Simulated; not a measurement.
# MoO2ClF at 8 levels of theory: results, times and hardware

MoO2ClF has 5 atoms, and is taken here with a charge of +1 and with spin multiplicity 2. A run at the CCSD(T)/def2-TZVPP level (191 basis functions) finished in 21 s, on one NVIDIA H100 GPU and 2 threads of an AMD EPYC 7R13 (Zen 3). Every run below took under five minutes.

Neighbour distances: Mo–Cl 2.24 Å, Mo–F 1.84 Å, Mo–O 1.66 Å. Single points, computed with an electronic-structure code. Settings: unrestricted; core potential.

| Method | Basis | Energy (hartree) | Correlation energy (hartree) | Wall time | Hardware | Notes |
| --- | --- | --- | --- | --- | --- | --- |
| PBE-D4 | def2-TZVPP (191 functions) | −778.24005 | – | 27 s | 2 threads, AMD EPYC 7R13 (Zen 3) |  |
| r²SCAN-D4 | def2-TZVPP (191 functions) | −778.51761 | – | 33 s | 2 threads, AMD EPYC 7R13 (Zen 3) |  |
| B3LYP-D4 | def2-TZVPP (191 functions) | −778.63342 | – | 23 s | 2 threads, AMD EPYC 7R13 (Zen 3) |  |
| PBE0-D4 | def2-TZVPP (191 functions) | −778.17287 | – | 16 s | 2 threads, AMD EPYC 7R13 (Zen 3) |  |
| ωB97M-V | def2-TZVPP (191 functions) | −778.39479 | – | 66 s | 2 threads, AMD EPYC 7R13 (Zen 3) |  |
| B2PLYP | def2-TZVPP (191 functions) | −778.23622 | – | 25 s | 2 threads, AMD EPYC 7R13 (Zen 3) | 8 frozen orbitals |
| MP2 | def2-QZVPP (322 functions) | −777.59338 | −1.51568 | 35 s | 1 × NVIDIA H100 + 2 threads, AMD EPYC 7R13 (Zen 3) | 8 frozen orbitals |
| CCSD(T) | def2-TZVPP (191 functions) | −777.52306 | −1.47674 | 21 s | 1 × NVIDIA H100 + 2 threads, AMD EPYC 7R13 (Zen 3) | 8 frozen orbitals |

No ratio to PBE-D4/def2-TZVPP is drawn for the higher levels, because of different hardware or settings or searches for a lower state. ⟨S²⟩ of the unrestricted determinant reaches 1.20, against 0.75 for a pure spin state. The T1 diagnostic reaches 0.046, so coupled cluster is less dependable here than usual.

The CCSD(T)/def2-TZVPP run was launched with `dft run in.yaml --threads 2 --pin off --events-out ev --progress --plain --max-ram 32768MiB --backend cuda --devices 0, --max-vram 18GiB`.

Times are wall-clock times, each measured once on a shared host, where other jobs can slow it. Other jobs may have used the GPU too. The program was a development build of December 2026, and later builds may differ in speed. Unless noted, its times include a search for a lower state from other starts. The results hold for the settings shown, and need not be converged.
